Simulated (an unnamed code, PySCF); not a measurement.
# What r²SCAN cost for C4H6BCl2N

C4H6BCl2N (SMILES CC(CC#N)B(Cl)Cl) has 14 atoms, and is taken here as neutral and with spin multiplicity 1.

Neighbour distances include: B–Cl 1.71 to 1.72 Å, C–N 1.14 Å, C–C 1.44 to 1.55 Å, B–C 1.61 Å. Single points, run with the unnamed code. Each one ran with 4 threads of an Arm Neoverse V1.

| Method | Basis | Energy (hartree) | Wall time | Notes |
| --- | --- | --- | --- | --- |
| r²SCAN-D4 | def2-SVP (150 functions) | −1155.45595 | 2.3 s | no search from other starts |
| HF | STO-3G (54 functions) | −1140.47146 | 0.24 s |  |

No ratio is drawn from the two times, since the runs differ in settings.

Another geometry was used too. Neighbour distances include: B–Cl 1.71 to 1.72 Å, C–N 1.14 Å, C–C 1.44 to 1.54 Å, B–C 1.60 Å. NMR calculation with field gradients and fields on a grid, run with PySCF 2.14.0 (with in-house routines). Settings: pcSseg-1 (180 functions); density fitting; PBE0. Result: mean C shielding 135.9 ppm, mean H shielding 30.06 ppm, HOMO–LUMO gap 7.51 eV.

The r²SCAN-D4/def2-SVP run was launched with `dft run input.yaml --threads 4 --pin off --max-ram 7830MiB --events-out events.jsonl --progress --plain --runs-dir runs`.

Times are wall-clock times, each measured once on a shared host, where other jobs can slow it. The unnamed code was a development build of December 2026, and later builds may differ in speed. Unless noted, its times include a search for a lower state from other starts. The results hold for the settings shown, and need not be converged.
